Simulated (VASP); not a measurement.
The cost of calculations on NbAu2Si2

The system is a crystal of composition NbAu2Si2. A run at the r²SCAN level (5 atoms, 9×9×7 k mesh) finished in 21 min in VASP, with 1 MPI rank on an Intel Xeon (Emerald Rapids).

Starting cell: 5 atoms, space group I4/mmm, edges of 4.023, 4.023 and 5.614 Å, angles of 69°, 69° and 90°, 15.66 Å³ per atom. Relaxation of cell and atoms, run with VASP 6.6.1. Further output: populations. Settings: plane waves to 500 eV with PAW (Au, Nb_sv, Si); a 5×5×5 k mesh; spin-polarised. PBE+U (U = 1 eV on Au) took 23 min with 1 MPI rank on an AMD EPYC (Zen 5). Result: relaxed volume 16.85 Å³/atom, no gap, net moment 0.03 μB.

Another cell: 5 atoms, space group I4/mmm, edges of 4.106, 4.106 and 5.735 Å, angles of 69°, 69° and 90°, 16.67 Å³ per atom. Single point with forces and stress, run with VASP 6.6.1. Settings: plane waves to 550 eV with PAW (Au, Nb_sv, Si); a 9×9×7 k mesh; no spin polarisation; symmetry off. r²SCAN took 21 min with 1 MPI rank on an Intel Xeon (Emerald Rapids). Result: no gap, pressure 6.1 GPa, largest force 3.812 eV/Å.

The forces show that the atoms are well away from equilibrium. The time of r²SCAN includes a first step with PBE, which took 4.8 min.

Each step of the r²SCAN run was launched with:
    mpirun -np 1 vasp_std > vasp.out

Each time is the wall time of a single run on a host shared with other jobs, which makes it rough. The results hold for the settings shown, and need not be converged.
